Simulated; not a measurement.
# GaNH4Cl2 at 12 levels of theory: results, times and hardware

GaNH4Cl2 has 8 atoms, and is taken here as neutral and with spin multiplicity 1. A run at the CCSD(T)/def2-TZVPP level (219 basis functions) took 32 s, on 4 threads of an AMD EPYC 9R45 (Zen 5). Every run below took under a minute.

Neighbour distances: Ga–Cl 2.13 Å, Ga–N 1.94 Å, Ga–H 1.85 Å, N–H 1.01 Å. The geometry comes from a search for a transition state. Single points, computed with an electronic-structure code. Each run used 4 threads of an AMD EPYC 9R45 (Zen 5).

| Method | Basis | Energy (hartree) | Correlation energy (hartree) | HOMO–LUMO gap (eV) | Wall time | Notes |
| --- | --- | --- | --- | --- | --- | --- |
| LDA | def2-TZVPP (219 functions) | −2896.07199 | – | – | 0.50 s |  |
| PBE-D4 | def2-TZVPP (219 functions) | −2901.81134 | – | – | 0.75 s |  |
| B97M-V | def2-TZVPP (219 functions) | −2901.92643 | – | – | 2.5 s |  |
| r²SCAN-D4 | def2-TZVPP (219 functions) | −2902.44679 | – | – | 1.4 s |  |
| HF | STO-3G (45 functions) | −2866.14756 | – | – | 0.10 s |  |
| B3LYP-D4 | def2-TZVPP (219 functions) | −2902.63522 | – | – | 1.1 s |  |
| PBE0-D4 | def2-TZVPP (219 functions) | −2901.92803 | – | 7.39 | 1.1 s |  |
| ωB97M-V | def2-TZVPP (219 functions) | −2902.36076 | – | – | 2.8 s |  |
| PBE-QIDH | def2-TZVPP (219 functions) | −2901.41455 | – | – | 1.9 s | 20 frozen orbitals |
| MP2 | def2-QZVPP (406 functions) | −2900.37051 | −1.15856 | – | 6.5 s | 20 frozen orbitals |
| RPA@PBE | def2-TZVPP (219 functions) | −2900.44515 | −1.37012 | – | 1.5 s | 20 frozen orbitals |
| CCSD(T) | def2-TZVPP (219 functions) | −2900.07269 | −0.92880 | – | 32 s | 20 frozen orbitals |

At the same numerical settings on the same kind of machine, PBE-QIDH/def2-TZVPP took about 0.75 times as long as B97M-V/def2-TZVPP, RPA@PBE/def2-TZVPP about 0.61 times and CCSD(T)/def2-TZVPP about 13 times. A ratio under one can come from fewer iterations or a quieter host. No ratio to B97M-V/def2-TZVPP is drawn for MP2/def2-QZVPP, since the runs differ in settings.

The CCSD(T)/def2-TZVPP run was launched with `dft run in.yaml --threads 4 --pin off --events-out ev --progress --plain --max-ram 9574MiB`.

Times are wall-clock times, each measured once on a shared host, where other jobs can slow it. The times of the program are those of a development build of December 2026. Unless noted, its times include a search for a lower state from other starts. The results hold for the settings shown, and need not be converged.
